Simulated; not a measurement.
# Si3H3OCl: results and run times by method

Si3H3OCl has 8 atoms, and is taken here as neutral and with spin multiplicity 1. A run at the r²SCAN-D4/def2-SVP level (101 basis functions) took 1.6 s, on 2 threads of an Intel Xeon 6975P-C (Granite Rapids).

Neighbour distances: Si–Cl 2.16 Å, Si–Si 2.22 to 2.30 Å, Si–O 1.51 Å, Si–H 1.49 Å. No bond of normal length joins Si3HOCl, H and H, which come within 0.79 Å. Single points, run with an electronic-structure code. Hardware for each run: 2 threads of an Intel Xeon 6975P-C (Granite Rapids).

| Method | Basis | Energy (hartree) | HOMO–LUMO gap (eV) | Wall time | Notes |
| --- | --- | --- | --- | --- | --- |
| r²SCAN-D4 | def2-SVP (101 functions) | −1404.94053 | 0.62 | 1.6 s | no search from other starts |
| HF | STO-3G (44 functions) | −1386.69857 | – | 0.32 s |  |

No ratio is drawn from the two times, since the runs differ in settings.

The r²SCAN-D4/def2-SVP run was launched with `dft run input.yaml --threads 2 --pin off --max-ram 4350MiB --events-out events.jsonl --progress --plain --runs-dir runs`.

Each time is the wall time of a single run on a shared host, where other jobs can slow it. The program was a development build of December 2026, and later builds may differ in speed. Unless noted, its times include a search for a lower state from other starts. Results belong to these settings; their convergence is not shown here.
